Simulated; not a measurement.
# Timings for C4H11NSi: HF and r²SCAN

C4H11NSi (SMILES C=CC[SiH2]CN) has 17 atoms, and is taken here as neutral and with spin multiplicity 1. A run at the r²SCAN-D4/def2-SVP level (143 basis functions) needed 1.7 s, on 2 threads of an Intel Xeon 6975P-C (Granite Rapids).

Neighbour distances include: Si–C 1.92 Å, C–N 1.46 Å, C–C 1.32 to 1.49 Å, Si–H 1.47 Å. Single points, run with an electronic-structure code. Each run used 2 threads of an Intel Xeon 6975P-C (Granite Rapids).

| Method | Basis | Energy (hartree) | HOMO–LUMO gap (eV) | Wall time | Notes |
| --- | --- | --- | --- | --- | --- |
| r²SCAN-D4 | def2-SVP (143 functions) | −502.84949 | 4.34 | 1.7 s | no search from other starts |
| HF | STO-3G (45 functions) | −495.33411 | – | 0.20 s |  |

No ratio is drawn from the two times, since the runs differ in settings.

The r²SCAN-D4/def2-SVP run was launched with `dft run input.yaml --threads 2 --pin off --max-ram 5220MiB --events-out events.jsonl --progress --plain --runs-dir runs`.

Times are wall-clock times, each measured once on a host shared with other jobs, which makes it rough. The times of the program are those of a development build of December 2026. Unless noted, its times include a search for a lower state from other starts. Results belong to these settings; their convergence is not shown here.
